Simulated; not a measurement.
ScSi47C48H: results and run times by method

The system is a supercell of composition ScSi47C48H with a charge of −1 per cell. A run at the HSE06 level (97 atoms, 1×1×1 shifted k mesh) needed 8.5 min, on 8 threads of an Intel Xeon Platinum 8259CL (Cascade Lake), building on an earlier run. Every run below took under ten minutes.

Cell: 97 atoms, edges of 10.718, 10.718 and 10.129 Å, angles of 90°, 90° and 120°, 10.39 Å³ per atom. Single points with forces, computed with an electronic-structure code. Settings: spin-polarised; total moment held. Each run used 8 threads of an Intel Xeon Platinum 8259CL (Cascade Lake).

Method  Basis                         k mesh         Gap (eV)  Largest force (eV/Å)  Net moment (μB)  Wall time  Notes
PBE     PAW (an earlier set), 420 eV  2×2×2 shifted  none      0.268                 1.00             1.8 min    started from an earlier run; also populations, field gradients and analysis of states
r²SCAN  PAW (an earlier set), 500 eV  1×1×1 shifted  0.14      0.460                 1.00             59 s
HSE06   PAW (an earlier set), 420 eV  1×1×1 shifted  –         0.312                 –                8.5 min    started from an earlier run; also populations, field gradients and analysis of states

No ratio to PBE is drawn for r²SCAN or HSE06, since the runs differ in settings. At one k point in this cell, the results of HSE06 may be off.

The HSE06 run was launched with:
    dft run input.yaml --threads 8 --pin off --max-ram 19783MiB --backend cpu --events-out ev --progress --plain --runs-dir out

Each time is the wall time of a single run on a host shared with other jobs, which makes it rough. The times of the program are those of a development build of December 2026. With spin, its times can include a search for a lower state. Gaps lie between the cell's highest filled and lowest empty level on the k mesh. Results belong to these settings; their convergence is not shown here.
